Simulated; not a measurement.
# Timings for HfNiP4: PBE and r²SCAN

The system is a crystal of composition HfNiP4. A run at the r²SCAN level (6 atoms, 6×8×8 k mesh) finished in 3.9 min, on 1 thread of an Intel Xeon Platinum 8488C (Sapphire Rapids). Every run below took under five minutes.

Cell: 6 atoms, space group Amm2, edges of 5.119, 4.537 and 4.537 Å, angles of 106.8°, 90° and 90°, 16.81 Å³ per atom. Single points with forces, stress, bands on a path, DOS, Bader charges and populations, run with an electronic-structure code. Settings: a 6×8×8 k mesh; no spin polarisation. Hardware for each run: 1 thread of an Intel Xeon Platinum 8488C (Sapphire Rapids).
- PBE (plane waves to 420 eV with PAW; also fields on a grid): 2.9 min; no gap, pressure 0.0 GPa, largest force 0.001 eV/Å
- r²SCAN (plane waves to 500 eV with PAW): 3.9 min; no gap, pressure −1.5 GPa, largest force 0.292 eV/Å

No cost ratio is given, since the runs differ in settings.

The r²SCAN run was launched with `dft run input.yaml --threads 1 --pin off --max-ram 2560MiB --backend cpu --events-out ev --progress --plain --runs-dir out`.

Times are wall-clock times, each measured once on a shared host, where other jobs can slow it. The program was a development build of December 2026, and later builds may differ in speed. The results hold for the settings shown, and need not be converged.
